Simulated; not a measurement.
# Timings for C2H4AlSi: PBE, CCSD(T) and more

C2H4AlSi has 8 atoms, and is taken here with a charge of −1 and with spin multiplicity 1. A run at the CCSD(T)/def2-TZVPPD level (238 basis functions) needed 9.0 min, on 2 threads of an Arm Neoverse V1. Every run below took under ten minutes.

Neighbour distances include: Al–Si 2.28 Å, Si–C 1.73 to 1.81 Å, Al–C 1.86 Å, Al–H 1.61 Å. Single points, run with an electronic-structure code. Settings: def2-TZVPPD (238 functions). Hardware for each run: 2 threads of an Arm Neoverse V1.

| Method | Energy (hartree) | Correlation energy (hartree) | HOMO–LUMO gap (eV) | Wall time | Notes |
| --- | --- | --- | --- | --- | --- |
| PBE-D4 | −610.14601 | – | – | 3.8 s |  |
| r²SCAN-D4 | −610.42811 | – | – | 7.0 s |  |
| B3LYP-D4 | −610.58345 | – | – | 5.5 s |  |
| PBE0-D4 | −610.19758 | – | 3.79 | 4.8 s |  |
| ωB97M-V | −610.44674 | – | – | 17 s |  |
| CCSD(T) | −609.46581 | −0.60831 | – | 9.0 min | 12 frozen orbitals |

At the same numerical settings on the same kind of machine, r²SCAN-D4 took about 1.9 times as long as PBE-D4, ωB97M-V about 4.4 times and CCSD(T) about 140 times.

The CCSD(T) run was launched with `dft run in.yaml --threads 2 --pin off --events-out ev --progress --plain --max-ram 4352MiB`.

Each time is the wall time of a single run on a host shared with other jobs, which makes it rough. The times of the program are those of a development build of December 2026. Unless noted, its times include a search for a lower state from other starts. Results belong to these settings; their convergence is not shown here.
